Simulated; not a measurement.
# How long does r²SCAN take for C6H6OSi?

C6H6OSi (SMILES C#CC=C(C#C)O[SiH3]) has 14 atoms, and is taken here as neutral and with spin multiplicity 1. A run at the r²SCAN-D4/def2-SVP level (146 basis functions) finished in 2.0 s, on 4 threads of an Arm Neoverse V1.

Neighbour distances include: Si–O 1.63 Å, C–O 1.35 Å, C–C 1.20 to 1.42 Å, Si–H 1.45 to 1.46 Å. Single points, computed with an electronic-structure code. Each one ran with 4 threads of an Arm Neoverse V1.

| Method | Basis | Energy (hartree) | Wall time | Notes |
| --- | --- | --- | --- | --- |
| r²SCAN-D4 | def2-SVP (146 functions) | −596.29414 | 2.0 s | no search from other starts |
| HF | STO-3G (50 functions) | −587.16595 | 0.22 s |  |

No cost ratio is given, since the runs differ in settings.

The r²SCAN-D4/def2-SVP run was launched with `dft run input.yaml --threads 4 --pin off --max-ram 7830MiB --events-out events.jsonl --progress --plain --runs-dir runs`.

Each time is the wall time of a single run on a shared host, where other jobs can slow it. The program was a development build of December 2026, and later builds may differ in speed. Unless noted, its times include a search for a lower state from other starts. The results hold for the settings shown, and need not be converged.
